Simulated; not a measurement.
# Co4Si7: results and run times by method

The system is a supercell of composition Co4Si7. A run at the r²SCAN level (11 atoms, 3×3×3 k mesh) needed 5.6 s, on 4 threads of an Intel Xeon 6975P-C (Granite Rapids).

Cell: 11 atoms, edges of 5.360 Å, angles of 90°, 14.00 Å³ per atom. Single points with forces, run with an electronic-structure code. Settings: no spin polarisation. Each one ran with 4 threads of an Intel Xeon 6975P-C (Granite Rapids).

| Method | Basis | k mesh | Gap (eV) | Largest force (eV/Å) | Wall time |
| --- | --- | --- | --- | --- | --- |
| PBE | PAW (an earlier set), 420 eV | 6×6×6 | none | 0.025 | 14 s |
| r²SCAN | PAW (an earlier set), 500 eV | 3×3×3 | none | 0.012 | 5.6 s |

No ratio is drawn from the two times, since the runs differ in settings.

The r²SCAN run was launched with `dft run input.yaml --threads 4 --pin off --max-ram 9420MiB --backend cpu --events-out ev --progress --plain --runs-dir out`.

Each time is the wall time of a single run on a host shared with other jobs, which makes it rough. The times of the program are those of a development build of December 2026. Results belong to these settings; their convergence is not shown here.
